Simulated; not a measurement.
# Timings for C2H9BOSi: BLYP, CCSD(T) and more

C2H9BOSi (SMILES CCOB[SiH3]) has 14 atoms, and is taken here as neutral and with spin multiplicity 1. A run at the CCSD(T)/def2-TZVPP level (292 basis functions) finished in 4.8 min, on 4 threads of an Arm Neoverse V1. Every run below took under five minutes.

Neighbour distances include: B–Si 2.03 Å, C–O 1.42 Å, B–O 1.34 Å, C–C 1.51 Å. Single points, computed with an electronic-structure code. Hardware for each run: 4 threads of an Arm Neoverse V1.

| Method | Basis | Energy (hartree) | Correlation energy (hartree) | HOMO–LUMO gap (eV) | Dipole (D) | Wall time | Notes |
| --- | --- | --- | --- | --- | --- | --- | --- |
| BLYP-D4 | def2-TZVPP (292 functions) | −471.22611 | – | 4.60 | – | 3.2 s |  |
| revPBE-D4 | def2-TZVPP (292 functions) | −471.19733 | – | 4.60 | – | 3.2 s |  |
| B97M-V | def2-TZVPP (292 functions) | −471.20566 | – | 5.06 | – | 13 s |  |
| r²SCAN-D4 | def2-TZVPP (292 functions) | −471.15539 | – | 5.06 | 2.55 | 6.5 s | also forces |
| CAM-B3LYP-D4 | def2-TZVPP (292 functions) | −471.21562 | – | 9.24 | – | 4.1 s |  |
| HSE06-D4 | def2-TZVPP (292 functions) | −470.93620 | – | 5.96 | – | 7.0 s |  |
| PBE0-D4 | def2-TZVPP (292 functions) | −470.95419 | – | 6.75 | – | 5.0 s |  |
| PBE-QIDH | def2-TZVPP (292 functions) | −470.83654 | – | – | – | 7.0 s | 9 frozen orbitals |
| MP2 | def2-QZVPP (568 functions) | −470.44729 | −0.87045 | – | – | 30 s | 9 frozen orbitals |
| RPA@PBE | def2-TZVPP (292 functions) | −470.91061 | −1.41229 | – | – | 6.5 s | 9 frozen orbitals |
| CCSD(T) | def2-TZVPP (292 functions) | −470.46598 | −0.90687 | – | – | 4.8 min | 9 frozen orbitals |

With matching settings and hardware, PBE-QIDH/def2-TZVPP took about 2.2 times as long as BLYP-D4/def2-TZVPP, RPA@PBE/def2-TZVPP about 2.0 times and CCSD(T)/def2-TZVPP about 89 times. No ratio to BLYP-D4/def2-TZVPP is drawn for r²SCAN-D4/def2-TZVPP or MP2/def2-QZVPP, since the runs differ in settings.

The CCSD(T)/def2-TZVPP run was launched with `dft run in.yaml --threads 4 --pin off --events-out ev --progress --plain --max-ram 10444MiB`.

Times are wall-clock times, each measured once on a shared host, where other jobs can slow it. The program was a development build of December 2026, and later builds may differ in speed. Unless noted, its times include a search for a lower state from other starts. The results hold for the settings shown, and need not be converged.
